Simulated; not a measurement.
Zr3Hg at 2 levels of theory: results, times and hardware

The system is a crystal of composition Zr3Hg. A relaxation of cell and atoms at the r²SCAN level (4 atoms, 4×4×4 k mesh) needed 19 s, on 1 thread of a virtual AMD Turin (Zen 5). Every run below took under a minute.

Starting cell: 4 atoms, space group Fm-3m, edges of 5.066 Å, angles of 60°, 22.99 Å³ per atom. Relaxations of cell and atoms, computed with an electronic-structure code. Settings: a 4×4×4 k mesh; no spin polarisation.

Method  Basis        Relaxed volume (Å³/atom)  Gap (eV)  Wall time  Hardware
PBE     PAW, 420 eV  21.82                     none      2.9 s      1 thread, AMD EPYC 9R45 (Zen 5)
r²SCAN  PAW, 500 eV  21.60                     none      19 s       1 thread, virtual AMD Turin (Zen 5)

No cost ratio is given, since the runs differ in hardware and settings.

The r²SCAN run was launched with:
    dft run input.yaml --threads 1 --pin off --max-ram 3072MiB --backend cpu --events-out ev --progress --plain --runs-dir out

Times are wall-clock times, each measured once on a host shared with other jobs, which makes it rough. The program was a development build of December 2026, and later builds may differ in speed. Results belong to these settings; their convergence is not shown here.
